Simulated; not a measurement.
The cost of calculations on Si3NH7S

Si3NH7S (SMILES [SiH]N[SiH2]S[SiH3]) has 12 atoms, and is taken here as neutral and with spin multiplicity 1. A run at the r²SCAN-D4/def2-SVP level (121 basis functions) took 6.0 s, on 2 threads of an AMD EPYC (Zen 3). Every run below took under ten seconds.

Neighbour distances: Si–S 2.13 to 2.16 Å, Si–N 1.72 to 1.74 Å, Si–H 1.45 to 1.49 Å, N–H 1.01 Å. Single points, run with an electronic-structure code. Each run used 2 threads of an AMD EPYC (Zen 3).

Method     Basis                     Energy (hartree)  Wall time  Notes
r²SCAN-D4  def2-SVP (121 functions)  −1325.09489       6.0 s      no search from other starts
HF         STO-3G (48 functions)     −1307.84287       1.2 s

No ratio is drawn from the two times, since the runs differ in settings.

The r²SCAN-D4/def2-SVP run was launched with:
    dft run input.yaml --threads 2 --pin off --max-ram 4350MiB --events-out events.jsonl --progress --plain --runs-dir runs

Times are wall-clock times, each measured once on a host shared with other jobs, which makes it rough. The times of the program are those of a development build of December 2026. Unless noted, its times include a search for a lower state from other starts. Results belong to these settings; their convergence is not shown here.
